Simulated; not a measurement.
# What LDA and CCSD(T) cost for C2H5BFN

C2H5BFN (SMILES C=C(N)BF) has 10 atoms, and is taken here as neutral and with spin multiplicity 1. A run at the CCSD(T)/def2-TZVPP level (225 basis functions) needed 2.3 min, on 2 threads of an Arm Neoverse V2.

Neighbour distances include: B–F 1.33 Å, C–N 1.38 Å, C–C 1.35 Å, B–C 1.55 Å. Single points, run with an electronic-structure code. Each one ran with 2 threads of an Arm Neoverse V2.

| Method | Basis | Energy (hartree) | Correlation energy (hartree) | HOMO–LUMO gap (eV) | Dipole (D) | Wall time | Notes |
| --- | --- | --- | --- | --- | --- | --- | --- |
| LDA | def2-TZVPP (225 functions) | −256.70715 | – | 2.99 | – | 1.4 s |  |
| revPBE-D4 | def2-TZVPP (225 functions) | −258.74761 | – | 3.10 | – | 2.2 s |  |
| B97M-V | def2-TZVPP (225 functions) | −258.77688 | – | 3.53 | – | 10 s |  |
| r²SCAN-D4 | def2-TZVPP (225 functions) | −258.67296 | – | 3.48 | 1.74 | 5.0 s | also forces |
| CAM-B3LYP-D4 | def2-TZVPP (225 functions) | −258.70809 | – | 7.50 | – | 3.3 s |  |
| HSE06-D4 | def2-TZVPP (225 functions) | −258.50802 | – | 4.33 | – | 3.2 s |  |
| PBE0-D4 | def2-TZVPP (225 functions) | −258.52165 | – | 5.11 | – | 2.9 s |  |
| PBE-QIDH | def2-TZVPP (225 functions) | −258.47924 | – | – | – | 7.0 s | 5 frozen orbitals |
| MP2 | def2-QZVPP (435 functions) | −258.32340 | −0.94509 | – | – | 27 s | 5 frozen orbitals |
| RPA@PBE | def2-TZVPP (225 functions) | −258.72039 | −1.40741 | – | – | 7.0 s | 5 frozen orbitals |
| CCSD(T) | def2-TZVPP (225 functions) | −258.31010 | −0.94374 | – | – | 2.3 min | 5 frozen orbitals |

At the same numerical settings on the same kind of machine, PBE-QIDH/def2-TZVPP took about 5.0 times as long as LDA/def2-TZVPP, RPA@PBE/def2-TZVPP about 5.0 times and CCSD(T)/def2-TZVPP about 99 times. No ratio to LDA/def2-TZVPP is drawn for r²SCAN-D4/def2-TZVPP or MP2/def2-QZVPP, since the runs differ in settings.

The CCSD(T)/def2-TZVPP run was launched with `dft run in.yaml --threads 2 --pin off --events-out ev --progress --plain --max-ram 4352MiB`.

Times are wall-clock times, each measured once on a shared host, where other jobs can slow it. The times of the program are those of a development build of December 2026. Unless noted, its times include a search for a lower state from other starts. Results belong to these settings; their convergence is not shown here.
